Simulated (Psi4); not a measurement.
# Timings for C2H3S: CAM-B3LYP, BHLYP and more

C2H3S (SMILES C=C[S]) has 6 atoms, and is taken here as neutral and with spin multiplicity 4, which need not be its ground state. A run at the BHLYP/def2-TZVP level (117 basis functions) finished in 34 s in Psi4, on 1 thread of an Intel Xeon 6975P-C (Granite Rapids). Every run below took under five minutes.

Neighbour distances: C–S 1.69 Å, C–C 1.36 Å, C–H 1.08 to 1.09 Å. Single points with forces, computed with Psi4 1.11. Settings: def2-TZVP (117 functions); unrestricted. Hardware for each run: 1 thread of an Intel Xeon 6975P-C (Granite Rapids).

| Method | Energy (hartree) | Dipole (D) | Wall time |
| --- | --- | --- | --- |
| BHLYP | −476.00382 | 0.33 | 34 s |
| CAM-B3LYP | −476.01439 | 0.40 | 58 s |
| M06-2X | −475.98418 | 0.40 | 62 s |

The BHLYP run was launched with `psi4 -n 1 c2h3s.inp c2h3s.out`.

Each time is the wall time of a single run on a shared host, where other jobs can slow it. The results hold for the settings shown, and need not be converged.
